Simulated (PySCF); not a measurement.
# Timings for C4H9F3Si2: B97-2 and PBE0

C4H9F3Si2 (SMILES C[SiH2]C=C([SiH3])C(F)(F)F) has 18 atoms, and is taken here as neutral and with spin multiplicity 1. An NMR calculation at the PBE0/pcSseg-1 level (212 basis functions) needed 30 s in PySCF, on 1 thread of an Arm Neoverse V2.

Neighbour distances include: Si–C 1.88 to 1.90 Å, C–F 1.33 to 1.34 Å, C–C 1.34 to 1.51 Å, Si–H 1.49 to 1.50 Å. NMR calculations, computed with PySCF 2.14.0 (with in-house routines). Settings: pcSseg-1 (212 functions); density fitting. Hardware for each run: 1 thread of an Arm Neoverse V2.
- B97-2: 29 s; mean C shielding 78.7 ppm, mean H shielding 28.04 ppm, HOMO–LUMO gap 6.55 eV
- PBE0 (also field gradients): 30 s; mean C shielding 77.3 ppm, mean H shielding 27.87 ppm, HOMO–LUMO gap 6.83 eV

No ratio is drawn from the two times, since the runs differ in settings.

Each time is the wall time of a single run on a shared host, where other jobs can slow it. The results hold for the settings shown, and need not be converged.
